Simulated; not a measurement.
# Be4 at 3 levels of theory: results, times and hardware

Be4 has 4 atoms, and is taken here as neutral and with spin multiplicity 3, which need not be its ground state. A run at the PBE0/def2-TZVP level (76 basis functions) needed 0.60 s, on 4 threads of an Intel Xeon Platinum 8488C (Sapphire Rapids). Every run below took under ten seconds.

Neighbour distances: Be–Be 2.14 Å. Single points, run with an electronic-structure code. Settings: def2-TZVP (76 functions); unrestricted; no search from other starts. Each one ran with 4 threads of an Intel Xeon Platinum 8488C (Sapphire Rapids).
- PBE (started from an earlier run): 0.50 s; energy −58.63801 hartree
- r²SCAN (started from an earlier run): 1.5 s; energy −58.72027 hartree
- PBE0: 0.60 s; energy −58.65527 hartree

No ratio to PBE is drawn for r²SCAN or PBE0, because of different settings or a start from an earlier run.

The PBE0 run was launched with `dft run in.yaml --threads 4 --pin off --events-out ev --progress --plain --max-ram 3916MiB`.

Each time is the wall time of a single run on a host shared with other jobs, which makes it rough. The times of the program are those of a development build of December 2026. Results belong to these settings; their convergence is not shown here.
